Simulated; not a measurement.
# How long does r²SCAN take for CH3O?

CH3O (SMILES [CH2-][O-].[H+]) has 5 atoms, and is taken here with a charge of −1 and with spin multiplicity 1. A run at the r²SCAN-D4/def2-SVPD level (67 basis functions) finished in 1.3 s, on 2 threads of an Intel Xeon at 2.5 GHz (Skylake/Cascade Lake). Every run below took under ten seconds.

Neighbour distances: C–O 1.22 Å, C–H 1.11 Å. No bond of normal length joins CH2O and H, which come within 1.95 Å. Single points, computed with an electronic-structure code. Each one ran with 2 threads of an Intel Xeon at 2.5 GHz (Skylake/Cascade Lake).
- r²SCAN-D4 (def2-SVPD, 67 functions; no search from other starts): 1.3 s; energy −114.85724 hartree
- HF (STO-3G, 13 functions): 0.23 s; energy −112.54015 hartree

No ratio is drawn from the two times, since the runs differ in settings.

The r²SCAN-D4/def2-SVPD run was launched with `dft run input.yaml --threads 2 --pin off --max-ram 4350MiB --events-out events.jsonl --progress --plain --runs-dir runs`.

Times are wall-clock times, each measured once on a shared host, where other jobs can slow it. The program was a development build of December 2026, and later builds may differ in speed. Unless noted, its times include a search for a lower state from other starts. The results hold for the settings shown, and need not be converged.
